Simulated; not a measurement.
CH3FOSi: results and run times by method

CH3FOSi (SMILES FC1O[SiH2]1) has 7 atoms, and is taken here as neutral and with spin multiplicity 1. A run at the CCSD(T)/def2-TZVPP level (177 basis functions) took 45 s, on 2 threads of an Arm Neoverse V1.

Neighbour distances include: Si–O 1.68 Å, Si–C 1.82 Å, C–F 1.36 Å, C–O 1.42 Å. Single points, computed with an electronic-structure code. Hardware for each run: 2 threads of an Arm Neoverse V1.

Method      Basis                       Energy (hartree)  Correlation energy (hartree)  HOMO–LUMO gap (eV)  Dipole (D)  Wall time  Notes
LDA         def2-TZVPP (177 functions)  −501.85393        –                             4.56                –           1.1 s
revPBE-D4   def2-TZVPP (177 functions)  −504.42978        –                             4.63                –           1.8 s
B97M-V      def2-TZVPP (177 functions)  −504.40987        –                             5.07                –           8.0 s
r²SCAN-D4   def2-TZVPP (177 functions)  −504.41859        –                             5.12                2.39        4.0 s      also forces
HSE06-D4    def2-TZVPP (177 functions)  −504.18618        –                             5.97                –           2.6 s
PBE0-D4     def2-TZVPP (177 functions)  −504.20231        –                             6.75                –           2.2 s
r²SCANh-D4  def2-TZVPP (177 functions)  −504.40339        –                             5.91                –           3.9 s
B2PLYP      def2-TZVPP (177 functions)  −504.28715        –                             –                   –           4.1 s      8 frozen orbitals
MP2         def2-QZVPP (331 functions)  −503.76462        −0.82831                      –                   –           13 s       8 frozen orbitals
RPA@PBE     def2-TZVPP (177 functions)  −504.07504        −1.21567                      –                   –           3.8 s      8 frozen orbitals
CCSD(T)     def2-TZVPP (177 functions)  −503.73279        −0.81566                      –                   –           45 s       8 frozen orbitals

On like hardware and at like settings, B2PLYP/def2-TZVPP took about 3.9 times as long as LDA/def2-TZVPP, RPA@PBE/def2-TZVPP about 3.6 times and CCSD(T)/def2-TZVPP about 42 times. No ratio to LDA/def2-TZVPP is drawn for r²SCAN-D4/def2-TZVPP or MP2/def2-QZVPP, since the runs differ in settings.

The CCSD(T)/def2-TZVPP run was launched with:
    dft run in.yaml --threads 2 --pin off --events-out ev --progress --plain --max-ram 4352MiB

Times are wall-clock times, each measured once on a host shared with other jobs, which makes it rough. The program was a development build of December 2026, and later builds may differ in speed. Unless noted, its times include a search for a lower state from other starts. The results hold for the settings shown, and need not be converged.
